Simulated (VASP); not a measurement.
# The cost of calculations on Ag

The system is a crystal of composition Ag. A relaxation of cell and atoms at the r²SCAN level (4 atoms, 4×4×4 k mesh) took 99 min in VASP, with 1 MPI rank on an AMD EPYC (Zen 5).

Starting cell: 4 atoms, space group Cmce, edges of 4.347, 4.347 and 4.424 Å, angles of 90°, 90° and 118.9°, 18.29 Å³ per atom. Relaxations of cell and atoms, computed with VASP 6.6.1. Settings: a 4×4×4 k mesh; no spin polarisation.
- PBEsol (plane waves to 600 eV with PAW (Ag)): 19 min with 1 MPI rank on an Intel Xeon Platinum 8488C (Sapphire Rapids); relaxed volume 18.05 Å³/atom, no gap
- r²SCAN (plane waves to 550 eV with PAW (Ag)): 99 min with 1 MPI rank on an AMD EPYC (Zen 5); relaxed volume 18.65 Å³/atom, no gap

No cost ratio is given, since the runs differ in hardware and settings. The time of r²SCAN includes a first relaxation with PBE, which took 14 min.

Each step of the r²SCAN run was launched with `mpirun -np 1 vasp_std > vasp.out`.

Times are wall-clock times, each measured once on a host shared with other jobs, which makes it rough. The results hold for the settings shown, and need not be converged.
